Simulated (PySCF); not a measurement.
# How long does B3LYP take for C8H9Cl?

C8H9Cl (SMILES C#CC(Cl)=C1CCCC1) has 18 atoms, and is taken here as neutral and with spin multiplicity 1. A TDDFT calculation at the B3LYP/def2-SVPD level (259 basis functions) took 1.9 min in PySCF, on 1 thread of an Intel Xeon at 2.5 GHz.

Neighbour distances: C–Cl 1.75 Å, C–C 1.21 to 1.53 Å, C–H 1.07 to 1.11 Å. TDDFT calculation with polarisability, computed with PySCF 2.14.0 (with in-house routines). Settings: def2-SVPD (259 functions); density fitting; continuum solvent, chloroform. B3LYP (6 singlets) took 1.9 min on 1 thread of an Intel Xeon at 2.5 GHz. Result: lowest singlet excitation 4.88 eV, HOMO–LUMO gap 5.29 eV.

The geometry is the same as above. NMR calculation, computed with PySCF 2.14.0 (with in-house routines). Settings: pcSseg-1 (205 functions); density fitting; continuum solvent, water. PBE0 took 87 s on 1 thread of an Intel Xeon at 2.5 GHz. Result: mean C shielding 110.2 ppm, mean H shielding 28.86 ppm, HOMO–LUMO gap 5.72 eV.

Times are wall-clock times, each measured once on a host shared with other jobs, which makes it rough. The results hold for the settings shown, and need not be converged.
